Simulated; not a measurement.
# What PBE and CCSD(T) cost for C4H15NSn

C4H15NSn has 21 atoms, and is taken here as neutral and with spin multiplicity 1. A run at the CCSD(T)/def2-TZVPP level finished in 22 s, on one NVIDIA H100 GPU and 2 threads of an AMD EPYC 7R13 (Zen 3).

Neighbour distances: Sn–C 2.16 to 2.17 Å, N–H 1.02 Å, C–H 1.10 Å. No bond of normal length joins C4H12Sn and NH3, which come within 2.77 Å. Single points, run with an electronic-structure code. Settings: def2-TZVPP; core potential.

| Method | Energy (hartree) | Dipole (D) | Wall time | Hardware | Notes |
| --- | --- | --- | --- | --- | --- |
| LDA | −428.22795 | 2.54 | 2.4 s | 8 threads, AMD EPYC 7R43 (Zen 3) | also forces |
| PBE-D4 | −430.29821 | 2.46 | 3.2 s | 8 threads, AMD EPYC 7R43 (Zen 3) | also forces |
| B97M-V | −430.59375 | 2.46 | 9.9 s | 8 threads, AMD EPYC 7R43 (Zen 3) | also forces |
| r²SCAN-D4 | −430.54586 | 2.48 | 5.2 s | 8 threads, AMD EPYC 7R43 (Zen 3) | also forces |
| B3LYP-D4 | −430.71507 | 2.49 | 7.2 s | 8 threads, AMD EPYC 7R43 (Zen 3) | also forces |
| PBE0-D4 | −430.34664 | 2.49 | 6.7 s | 8 threads, AMD EPYC 7R43 (Zen 3) | also forces |
| ωB97M-V | −430.41104 | 2.51 | 14 s | 8 threads, AMD EPYC 7R43 (Zen 3) | also forces |
| B2PLYP | −430.18176 | – | 9.6 s | 8 threads, AMD EPYC 7R43 (Zen 3) |  |
| MP2 | −429.39101 | – | 7.3 s | 8 threads, AMD EPYC 7R43 (Zen 3) |  |
| CCSD(T) | −429.50151 | – | 22 s | 1 × NVIDIA H100 + 2 threads, AMD EPYC 7R13 (Zen 3) |  |

With matching settings and hardware, r²SCAN-D4 took about 1.6 times as long as PBE-D4, and ωB97M-V about 4.3 times. No ratio to PBE-D4 is drawn for B2PLYP, MP2 or CCSD(T), since the runs differ in hardware or settings.

The MP2 run was launched with `dft run input.yaml --threads 8 --pin off --max-ram 18432MiB --backend cpu --events-out ev --progress --plain --runs-dir out`.

Times are wall-clock times, each measured once on a shared host, where other jobs can slow it. Other jobs may have used the GPU too. The program was a development build of December 2026, and later builds may differ in speed. Unless noted, its times include a search for a lower state from other starts. The results hold for the settings shown, and need not be converged.
